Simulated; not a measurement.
# The cost of calculations on CH2In2O

CH2In2O (SMILES [CH2]1[In]2[O][In]12) has 6 atoms, and is taken here as neutral and with spin multiplicity 1. A run at the CCSD(T)/def2-SVP level (90 basis functions) needed 9.9 s, on 1 thread of an Intel Xeon 6975P-C (Granite Rapids). Every run below took under a minute.

Neighbour distances: In–In 3.10 Å, In–O 2.06 Å, In–C 2.32 Å, C–H 1.11 Å. Single points, run with an electronic-structure code. Settings: core potential. Each one ran with 1 thread of an Intel Xeon 6975P-C (Granite Rapids).

| Method | Basis | Energy (hartree) | Correlation energy (hartree) | HOMO–LUMO gap (eV) | Dipole (D) | Wall time | Notes |
| --- | --- | --- | --- | --- | --- | --- | --- |
| PBE0 | def2-TZVPD (207 functions) | −494.70243 | – | 2.67 | 2.50 | 8.4 s | also forces |
| MP2 | def2-TZVPP (190 functions) | −493.30572 | −1.00203 | – | – | 7.8 s | 10 frozen orbitals |
| CCSD(T) | def2-SVP (90 functions) | −492.70939 | −0.56094 | – | – | 9.9 s | 10 frozen orbitals |

No ratio to PBE0/def2-TZVPD is drawn for MP2/def2-TZVPP or CCSD(T)/def2-SVP, since the runs differ in settings.

The CCSD(T)/def2-SVP run was launched with `dft run input.yaml --threads 1 --pin off --max-ram 2610MiB --events-out events.jsonl --progress --plain --runs-dir runs`.

Times are wall-clock times, each measured once on a shared host, where other jobs can slow it. The program was a development build of December 2026, and later builds may differ in speed. Unless noted, its times include a search for a lower state from other starts. The results hold for the settings shown, and need not be converged.
